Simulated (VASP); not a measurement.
# Timings for Ag2ClF: PBE and r²SCAN

The system is a crystal of composition Ag2ClF. A run at the r²SCAN level (4 atoms, 8×8×6 k mesh) took 8.3 min in VASP, with 1 MPI rank on an AMD EPYC (Zen 5). Every run below took under ten minutes.

Cell: 4 atoms, space group Cmmm, edges of 3.771, 3.771 and 5.088 Å, angles of 90°, 90° and 87°, 18.06 Å³ per atom. Single points with forces and stress, computed with VASP 6.6.1. Settings: an 8×8×6 k mesh; no spin polarisation. Each one ran with 1 MPI rank on an AMD EPYC (Zen 5).

| Method | Basis | Gap (eV) | Pressure (GPa) | Wall time | Notes |
| --- | --- | --- | --- | --- | --- |
| PBE | PAW (Ag, Cl, F), 600 eV | 0.22 | 2.5 | 96 s | also fields on a grid |
| r²SCAN | PAW (Ag, Cl, F), 660 eV | 0.65 | 0.2 | 8.3 min |  |

No cost ratio is given, since the runs differ in settings. The time of r²SCAN includes a first step with PBE, which took 1.7 min.

Each step of the r²SCAN run was launched with `mpirun -np 1 vasp_std > vasp.out`.

Times are wall-clock times, each measured once on a host shared with other jobs, which makes it rough. Gaps are read on the k mesh, which can miss the band edges. Results belong to these settings; their convergence is not shown here.
